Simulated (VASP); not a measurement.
# What PBEsol and PBE0 cost for GeSi5O12

The system is a periodic cell of composition GeSi5O12. A run at the PBE0 level (18 atoms, 2×2×2 shifted k mesh) took 8.3 min in VASP, with 4 MPI ranks on an Intel Xeon Platinum 8375C (Ice Lake). Every run below took under ten minutes.

Cell: 18 atoms, space group P1, edges of 9.911, 4.956 and 5.473 Å, angles of 90°, 90° and 120°, 12.93 Å³ per atom. Single points with forces and stress, run with VASP 6.6.1. Settings: a 2×2×2 shifted k mesh; no spin polarisation.
- PBEsol (plane waves to 600 eV with PAW (Ge_d, O, Si)): 96 s with 1 MPI rank on an AMD EPYC (Zen 5); gap 6.29 eV, pressure 4.3 GPa, largest force 11.736 eV/Å
- PBE0 (plane waves to 520 eV with PAW (Ge_d, O, Si); PRECFOCK = Fast): 8.3 min with 4 MPI ranks on an Intel Xeon Platinum 8375C (Ice Lake); gap 9.09 eV, pressure 1.5 GPa, largest force 11.971 eV/Å

No ratio is drawn from the two times, since the runs differ in hardware and settings. The forces show that the atoms are well away from equilibrium. The time of PBE0 includes a first step with PBE, which took 32 s.

Each step of the PBE0 run was launched with `mpirun -np 4 vasp_std > vasp.out`.

Times are wall-clock times, each measured once on a shared host, where other jobs can slow it. Gaps are read on the k mesh, which can miss the band edges. The 2×2×2 mesh is coarse, and a denser one would cost more. The results hold for the settings shown, and need not be converged.
